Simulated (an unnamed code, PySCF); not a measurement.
# Timings for BNH6: PBE, CCSD(T) and more

BNH6 has 8 atoms, and is taken here with a charge of +1 and with spin multiplicity 2.

Neighbour distances: B–N 1.64 Å, N–H 1.01 Å, B–H 1.21 Å. Single points, run with the unnamed code. Settings: unrestricted. Each one ran with 1 thread of an Arm Neoverse V1.

| Method | Basis | Energy (hartree) | Correlation energy (hartree) | Wall time | Notes |
| --- | --- | --- | --- | --- | --- |
| MP2 | 6-31G (30 functions) | −82.39017 | −0.17108 | 0.50 s | 2 frozen orbitals |
| RPA@PBE | pc-0 (30 functions) | −82.32430 | −0.31872 | 4.8 s | 2 frozen orbitals |
| CCSD | 6-31G (30 functions) | −82.41997 | −0.20088 | 0.80 s | 2 frozen orbitals |
| CCSD(T) | 6-31G (30 functions) | −82.42334 | −0.20425 | 0.99 s | 2 frozen orbitals |
| CCSDT | 6-31G (30 functions) | −82.42393 | −0.20484 | 17 s | 2 frozen orbitals |
| CCSDT(Q) | 6-31G (30 functions) | −82.42427 | −0.20518 | 23 s | 2 frozen orbitals |

No ratio to MP2/6-31G is drawn for the higher levels, because of different settings or searches for a lower state. CCSDT(Q)/6-31G lies 0.93 millihartree below CCSD(T)/6-31G.

Another geometry was used too. Neighbour distances: B–N 1.55 Å, N–H 1.02 Å, B–H 1.18 to 1.27 Å. Single points, computed with the unnamed code. Settings: def2-TZVPP; unrestricted. Hardware for each run: 4 threads of an Intel Xeon at 2.5 GHz (Skylake/Cascade Lake).

| Method | Energy (hartree) | Wall time | Notes |
| --- | --- | --- | --- |
| PBE-D4 | −82.79194 | 2.1 s |  |
| r²SCAN-D4 | −82.86079 | 3.4 s |  |
| B3LYP-D4 | −82.92459 | 3.0 s |  |
| B2PLYP | −82.82915 | 3.9 s | 2 frozen orbitals |

No ratio to PBE-D4 is drawn for r²SCAN-D4, B3LYP-D4 or B2PLYP, because of searches for a lower state.

Another geometry was used too. Neighbour distances: B–N 1.64 Å, N–H 1.02 Å, B–H 1.22 Å. Single points, computed with PySCF 2.14.0 (with in-house routines). Settings: ma-def2-TZVP (106 functions); unrestricted. Each one ran with 1 thread of an Arm Neoverse V2.

| Method | Energy (hartree) | Correlation energy (hartree) | Notes |
| --- | --- | --- | --- |
| HF | −82.29161 | – | density fitting |
| ωB97X-D3(BJ) | −82.90391 | – | density fitting |
| MP2 | −82.61275 | −0.32114 | 2 frozen orbitals |
| CCSD(T) | −82.65761 | −0.36599 | 2 frozen orbitals |

No ratio to HF is drawn for ωB97X-D3(BJ), MP2 or CCSD(T), because of different settings or a very short run. MP2 gives 88 % of the correlation energy of CCSD(T).

The B2PLYP/def2-TZVPP run was launched with `dft run input.yaml --threads 4 --pin off --max-ram 10240MiB --backend cpu --events-out ev --progress --plain --runs-dir out`.

Times are wall-clock times, each measured once on a host shared with other jobs, which makes it rough. The times of the unnamed code are those of a development build of December 2026. Unless noted, its times include a search for a lower state from other starts. Results belong to these settings; their convergence is not shown here.
